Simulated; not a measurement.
# Timings for Ru36: PBE, r²SCAN and more

The system is a slab of composition Ru36. A run at the r²SCAN level (36 atoms, 4×4×1 k mesh) needed 15 s, on one NVIDIA H100 GPU and 2 threads of an AMD EPYC 7R13 (Zen 3). Every run below took under a minute.

Cell: 36 atoms, edges of 8.100, 8.100 and 22.915 Å, angles of 90°, 90° and 60°. Single points with forces, run with an electronic-structure code. Settings: a 4×4×1 k mesh; no spin polarisation. Hardware for each run: one NVIDIA H100 GPU and 2 threads of an AMD EPYC 7R13 (Zen 3).

| Method | Basis | Gap (eV) | Largest force (eV/Å) | Wall time |
| --- | --- | --- | --- | --- |
| LDA | PAW, 420 eV | none | 1.097 | 13 s |
| PBE | PAW, 420 eV | none | 0.649 | 13 s |
| r²SCAN | PAW, 500 eV | none | 0.739 | 15 s |

No ratio to PBE is drawn for r²SCAN, since the runs differ in settings. The forces show that the atoms are well away from equilibrium.

Each time is the wall time of a single run on a host shared with other jobs, which makes it rough. Other jobs may have used the GPU too. The program was a development build of December 2026, and later builds may differ in speed. Results belong to these settings; their convergence is not shown here.
